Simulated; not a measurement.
# What PBE and CCSD(T) cost for Be4S4

Be4S4 has 8 atoms, and is taken here with a charge of −1 and with spin multiplicity 2. A run at the CCSD(T)/def2-SVPD level (156 basis functions) needed 4.2 min, on 4 threads of an Arm Neoverse N1, building on an earlier run. Every run below took under five minutes.

Neighbour distances: Be–S 1.94 to 2.39 Å, Be–Be 2.27 to 2.32 Å. Single points, computed with an electronic-structure code. Settings: unrestricted; no search from other starts; started from an earlier run. Hardware for each run: 4 threads of an Arm Neoverse N1.

| Method | Basis | Energy (hartree) | Correlation energy (hartree) | Wall time | Notes |
| --- | --- | --- | --- | --- | --- |
| PBE-D4 | def2-TZVPD (272 functions) | −1651.43626 | – | 15 s | also forces |
| r²SCAN-D4 | def2-TZVPD (272 functions) | −1652.09334 | – | 30 s |  |
| CAM-B3LYP-D4 | def2-TZVPD (272 functions) | −1652.20543 | – | 27 s |  |
| HSE06-D4 | def2-TZVPD (272 functions) | −1651.55045 | – | 31 s |  |
| PBE0-D4 | def2-TZVPD (272 functions) | −1651.58531 | – | 32 s |  |
| MP2 | def2-TZVPD (272 functions) | −1650.07971 | −0.96428 | 19 s | 20 frozen orbitals |
| CCSD(T) | def2-SVPD (156 functions) | −1649.26571 | −0.74978 | 4.2 min | 20 frozen orbitals |

No ratio to PBE-D4/def2-TZVPD is drawn for the higher levels, since the runs differ in settings.

The CCSD(T)/def2-SVPD run was launched with `dft run in.yaml --threads 4 --pin off --events-out ev --progress --plain --max-ram 4787MiB`.

Times are wall-clock times, each measured once on a shared host, where other jobs can slow it. The program was a development build of December 2026, and later builds may differ in speed. Results belong to these settings; their convergence is not shown here.
